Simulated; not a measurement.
# How long does HSE06 take for ScAl3N4?

The system is a periodic cell of composition ScAl3N4. A run at the HSE06 level (96 atoms, 1×1×1 shifted k mesh) needed 28 s, on one NVIDIA GB300 GPU and 8 threads of an Arm Neoverse V2. Every run below took under a minute.

Cell: 96 atoms, space group P1, edges of 9.727, 11.138 and 9.975 Å, angles of 90°, 11.26 Å³ per atom. Single point with forces, populations and analysis of states, run with an electronic-structure code. Settings: plane waves to 420 eV with PAW; a 1×1×1 shifted k mesh; no spin polarisation; symmetry off. HSE06 took 28 s on one NVIDIA GB300 GPU and 8 threads of an Arm Neoverse V2. Result: gap 5.09 eV, largest force 0.166 eV/Å.

Starting cell: 96 atoms, space group P1, edges of 9.775, 11.287 and 9.702 Å, angles of 90°, 11.15 Å³ per atom. Relaxation of the atoms and part of the cell, computed with an electronic-structure code. Further output: populations. Settings: plane waves to 420 eV with PAW; a 1×1×1 shifted k mesh; no spin polarisation; symmetry off. PBEsol took 11 s on one NVIDIA GB300 GPU and 8 threads of an Arm Neoverse V2. Result: relaxed volume 11.26 Å³/atom, gap 3.69 eV.

The HSE06 run was launched with `dft run in.yaml --threads 8 --pin off --max-ram 118750MiB --runs-dir r --events-out ev --progress --plain --backend cuda --devices 0,`.

Each time is the wall time of a single run on a shared host, where other jobs can slow it. Other jobs may have used the GPU too. The times of the program are those of a development build of December 2026. Gaps are read on the k mesh, which can miss the band edges. Results belong to these settings; their convergence is not shown here.
